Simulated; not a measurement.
# What PBE0 and CCSD(T) cost for Si2NHF

Si2NHF has 5 atoms, and is taken here with a charge of +1 and with spin multiplicity 1. A run at the CCSD(T)/def2-TZVPP level (160 basis functions) took 46 s, on 1 thread of an AMD EPYC 7R43 (Zen 3). Every run below took under a minute.

Neighbour distances: Si–F 1.87 Å, Si–N 1.75 Å, N–H 1.02 Å. Single points, computed with an electronic-structure code. Hardware for each run: 1 thread of an AMD EPYC 7R43 (Zen 3).
- PBE0 (def2-TZVPD, 172 functions; also forces): 12 s; energy −733.64138 hartree, HOMO–LUMO gap 5.03 eV
- CCSD(T) (def2-TZVPP, 160 functions; 12 frozen orbitals): 46 s; energy −732.90388 hartree, correlation energy −0.67465 hartree

No ratio is drawn from the two times, since the runs differ in settings.

The CCSD(T)/def2-TZVPP run was launched with `dft run input.yaml --threads 1 --pin off --max-ram 2610MiB --events-out events.jsonl --progress --plain --runs-dir runs`.

Times are wall-clock times, each measured once on a shared host, where other jobs can slow it. The times of the program are those of a development build of December 2026. Unless noted, its times include a search for a lower state from other starts. The results hold for the settings shown, and need not be converged.
